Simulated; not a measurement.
# C2H4O2S: results and run times by method

C2H4O2S (SMILES SC1OCO1) has 9 atoms, and is taken here as neutral and with spin multiplicity 1. A run at the CCSD(T)/def2-TZVPP level (222 basis functions) needed 3.0 min, on 2 threads of an Arm Neoverse V2. Every run below took under five minutes.

Neighbour distances: C–S 1.81 Å, C–O 1.41 to 1.42 Å, S–H 1.34 Å, C–H 1.10 Å. Single points, computed with an electronic-structure code. Each one ran with 2 threads of an Arm Neoverse V2.

| Method | Basis | Energy (hartree) | Correlation energy (hartree) | HOMO–LUMO gap (eV) | Dipole (D) | Wall time | Notes |
| --- | --- | --- | --- | --- | --- | --- | --- |
| BLYP-D4 | def2-TZVPP (222 functions) | −627.26494 | – | 5.22 | – | 2.6 s |  |
| revPBE-D4 | def2-TZVPP (222 functions) | −627.19358 | – | 5.27 | – | 2.9 s |  |
| B97M-V | def2-TZVPP (222 functions) | −627.16319 | – | 5.87 | – | 14 s |  |
| r²SCAN-D4 | def2-TZVPP (222 functions) | −627.16544 | – | 5.86 | 1.25 | 7.5 s | also forces |
| HSE06-D4 | def2-TZVPP (222 functions) | −626.90904 | – | 6.77 | – | 4.3 s |  |
| PBE0-D4 | def2-TZVPP (222 functions) | −626.92758 | – | 7.56 | – | 4.1 s |  |
| r²SCAN0-D4 | def2-TZVPP (222 functions) | −627.12828 | – | 7.96 | – | 7.0 s |  |
| B2PLYP | def2-TZVPP (222 functions) | −627.01558 | – | – | – | 7.5 s | 9 frozen orbitals |
| MP2 | def2-QZVPP (418 functions) | −626.43473 | −1.04197 | – | – | 29 s | 9 frozen orbitals |
| RPA@PBE | def2-TZVPP (222 functions) | −626.84409 | −1.53635 | – | – | 7.5 s | 9 frozen orbitals |
| CCSD(T) | def2-TZVPP (222 functions) | −626.41309 | −1.04201 | – | – | 3.0 min | 9 frozen orbitals |

At the same numerical settings on the same kind of machine, B2PLYP/def2-TZVPP took about 2.8 times as long as BLYP-D4/def2-TZVPP, RPA@PBE/def2-TZVPP about 2.8 times and CCSD(T)/def2-TZVPP about 68 times. No ratio to BLYP-D4/def2-TZVPP is drawn for r²SCAN-D4/def2-TZVPP or MP2/def2-QZVPP, since the runs differ in settings.

Neighbour distances at the start: C–S 1.84 Å, C–O 1.42 to 1.43 Å, S–H 1.36 Å, C–H 1.12 Å. Geometry optimisations, computed with an electronic-structure code.

| Method | Basis | Energy (hartree) | Dipole (D) | Wall time | Hardware |
| --- | --- | --- | --- | --- | --- |
| r²SCAN-D4 | def2-SVP (94 functions) | −626.75441 | 1.31 | 45 s | 1 thread, Arm Neoverse V2 |
| PBE0-D4 | def2-TZVP (185 functions) | −626.92586 | 1.25 | 54 s | 2 threads, Arm Neoverse V2 |

No ratio is drawn from the two times, since the runs differ in hardware and settings.

The CCSD(T)/def2-TZVPP run was launched with `dft run in.yaml --threads 2 --pin off --events-out ev --progress --plain --max-ram 4352MiB`.

Each time is the wall time of a single run on a shared host, where other jobs can slow it. The program was a development build of December 2026, and later builds may differ in speed. Unless noted, its times include a search for a lower state from other starts. Results belong to these settings; their convergence is not shown here.
